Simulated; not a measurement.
# What PBE and CCSD(T) cost for C8H22AlNSi

C8H22AlNSi has 33 atoms, and is taken here as neutral and with spin multiplicity 1. A run at the CCSD(T)/def2-TZVP level (466 basis functions) finished in 62 s, on one NVIDIA H100 GPU and 4 threads of an AMD EPYC 7R13 (Zen 3). Every run below took under five minutes.

Neighbour distances include: Si–N 1.74 Å, Al–N 1.81 Å, Al–C 1.97 to 1.98 Å, C–C 1.52 to 1.54 Å. Single points, computed with an electronic-structure code. Hardware for each run: one NVIDIA H100 GPU and 4 threads of an AMD EPYC 7R13 (Zen 3).

| Method | Basis | Energy (hartree) | Dipole (D) | Wall time | Notes |
| --- | --- | --- | --- | --- | --- |
| LDA | def2-TZVPP | −899.30538 | 1.35 | 3.0 s | also forces |
| PBE-D4 | def2-TZVPP | −904.21237 | 1.37 | 3.1 s | also forces |
| B97M-V | def2-TZVPP | −904.88181 | 1.53 | 5.3 s | also forces |
| r²SCAN-D4 | def2-TZVPP | −904.72854 | 1.39 | 3.6 s | also forces |
| B3LYP-D4 | def2-TZVPP | −905.11765 | 1.33 | 3.5 s | also forces |
| PBE0-D4 | def2-TZVPP | −904.33208 | 1.37 | 3.9 s | also forces |
| ωB97M-V | def2-TZVPP | −904.75564 | 1.37 | 5.9 s | also forces |
| B2PLYP | def2-TZVPP | −904.40956 | – | 4.8 s |  |
| MP2 | def2-TZVPP | −903.11958 | – | 3.9 s |  |
| CCSD(T) | def2-TZVP (466 functions) | −903.25299 | – | 62 s |  |

No ratio to PBE-D4/def2-TZVPP is drawn for the higher levels, because of different settings or a GPU on a shared host.

Times are wall-clock times, each measured once on a shared host, where other jobs can slow it. Other jobs may have used the GPU too. The program was a development build of December 2026, and later builds may differ in speed. Unless noted, its times include a search for a lower state from other starts. Results belong to these settings; their convergence is not shown here.
